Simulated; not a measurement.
# The cost of calculations on SiH3SOBr

SiH3SOBr (SMILES O[SiH](S)Br) has 7 atoms, and is taken here as neutral and with spin multiplicity 1. A run at the CCSD(T)/def2-TZVPP level (205 basis functions) needed 60 s, on 4 threads of an Arm Neoverse V2.

Neighbour distances include: Si–Br 2.22 Å, Si–S 2.13 Å, Si–O 1.63 Å, S–H 1.34 Å. Single points, computed with an electronic-structure code. Each run used 4 threads of an Arm Neoverse V2.

| Method | Basis | Energy (hartree) | Correlation energy (hartree) | HOMO–LUMO gap (eV) | Dipole (D) | Wall time | Notes |
| --- | --- | --- | --- | --- | --- | --- | --- |
| LDA | def2-TZVPP (205 functions) | −3332.42361 | – | 5.29 | – | 0.85 s |  |
| BLYP-D4 | def2-TZVPP (205 functions) | −3339.07742 | – | 5.31 | – | 1.3 s |  |
| B97M-V | def2-TZVPP (205 functions) | −3338.39940 | – | 5.99 | – | 6.0 s |  |
| r²SCAN-D4 | def2-TZVPP (205 functions) | −3338.95959 | – | 5.96 | 0.85 | 3.5 s | also forces |
| HSE06-D4 | def2-TZVPP (205 functions) | −3338.41503 | – | 6.75 | – | 2.6 s |  |
| LC-ωPBE | def2-TZVPP (205 functions) | −3338.45679 | – | 12.54 | – | 1.9 s |  |
| PBE0-D4 | def2-TZVPP (205 functions) | −3338.42812 | – | 7.53 | – | 2.3 s |  |
| B2PLYP | def2-TZVPP (205 functions) | −3338.38219 | – | – | – | 3.3 s | 20 frozen orbitals |
| MP2 | def2-QZVPP (376 functions) | −3336.93797 | −1.17640 | – | – | 11 s | 20 frozen orbitals |
| RPA@PBE | def2-TZVPP (205 functions) | −3336.91601 | −1.28507 | – | – | 2.8 s | 20 frozen orbitals |
| CCSD(T) | def2-TZVPP (205 functions) | −3336.56455 | −0.87655 | – | – | 60 s | 20 frozen orbitals |

On like hardware and at like settings, B2PLYP/def2-TZVPP took about 2.5 times as long as BLYP-D4/def2-TZVPP, RPA@PBE/def2-TZVPP about 2.2 times and CCSD(T)/def2-TZVPP about 46 times. No ratio to BLYP-D4/def2-TZVPP is drawn for r²SCAN-D4/def2-TZVPP or MP2/def2-QZVPP, since the runs differ in settings.

The CCSD(T)/def2-TZVPP run was launched with `dft run in.yaml --threads 4 --pin off --events-out ev --progress --plain --max-ram 10444MiB`.

Times are wall-clock times, each measured once on a shared host, where other jobs can slow it. The times of the program are those of a development build of December 2026. Unless noted, its times include a search for a lower state from other starts. The results hold for the settings shown, and need not be converged.
